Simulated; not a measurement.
The cost of calculations on Al2B2

Al2B2 has 4 atoms, and is taken here as neutral and with spin multiplicity 1. A run at the CCSD(T)/def2-TZVPP level (146 basis functions) finished in 10 s, on 2 threads of an Arm Neoverse V2, building on an earlier run.

Neighbour distances: Al–Al 2.80 Å, Al–B 2.05 Å, B–B 1.51 Å. Single points, run with an electronic-structure code. Settings: no search from other starts; started from an earlier run. Each one ran with 2 threads of an Arm Neoverse V2.

Method        Basis                       Energy (hartree)  Correlation energy (hartree)  HOMO–LUMO gap (eV)  Dipole (D)  Wall time  Notes
PBE-D4        def2-TZVP (136 functions)   −534.01761        –                             0.77                5.27        1.6 s      also forces
r²SCAN-D4     def2-TZVP (136 functions)   −534.25924        –                             0.94                –           3.2 s
CAM-B3LYP-D4  def2-TZVP (136 functions)   −534.30149        –                             4.40                –           2.1 s
PBE0-D4       def2-TZVP (136 functions)   −534.05180        –                             2.30                –           1.1 s
r²SCANh-D4    def2-TZVP (136 functions)   −534.24960        –                             1.51                –           3.4 s
CCSD(T)       def2-TZVPP (146 functions)  −533.34962        −0.37966                      –                   –           10 s       12 frozen orbitals

No ratio to PBE-D4/def2-TZVP is drawn for the higher levels, since the runs differ in settings. The T1 diagnostic reaches 0.064, so coupled cluster is less dependable here than usual.

The CCSD(T)/def2-TZVPP run was launched with:
    dft run in.yaml --threads 2 --pin off --events-out ev --progress --plain --max-ram 4352MiB

Times are wall-clock times, each measured once on a host shared with other jobs, which makes it rough. The times of the program are those of a development build of December 2026. The results hold for the settings shown, and need not be converged.
